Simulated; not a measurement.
How long does HSE06 take for Ba3Sr5F16?

The system is a periodic cell of composition Ba3Sr5F16. A run at the HSE06 level (96 atoms, 1×1×1 k mesh) needed 33 s, on one NVIDIA GB200 GPU and 8 threads of an Arm Neoverse V2. Every run below took under a minute.

Cell: 96 atoms, space group P1, edges of 11.808 Å, angles of 90°, 17.15 Å³ per atom. Single point with forces, populations and analysis of states, computed with an electronic-structure code. Settings: plane waves to 420 eV with PAW; a 1×1×1 k mesh; no spin polarisation. HSE06 took 33 s on one NVIDIA GB200 GPU and 8 threads of an Arm Neoverse V2. Result: gap 8.77 eV, largest force 0.022 eV/Å.

Starting cell: 96 atoms, space group P1, edges of 11.806 Å, angles of 90°, 17.14 Å³ per atom. Relaxation of the atoms and part of the cell, run with an electronic-structure code. Further output: populations. Settings: plane waves to 420 eV with PAW; a 1×1×1 shifted k mesh; no spin polarisation; symmetry off. PBEsol took 6.0 s on one NVIDIA GB200 GPU and 8 threads of an Arm Neoverse V2. Result: relaxed volume 17.15 Å³/atom, gap 7.06 eV.

The HSE06 run was launched with:
    dft run in.yaml --threads 8 --pin off --max-ram 118750MiB --runs-dir r --events-out ev --progress --plain --backend cuda --devices 0, --max-vram 170GiB

Times are wall-clock times, each measured once on a host shared with other jobs, which makes it rough. Other jobs may have used the GPU too. The program was a development build of December 2026, and later builds may differ in speed. Gaps are read on the k mesh, which can miss the band edges. Results belong to these settings; their convergence is not shown here.
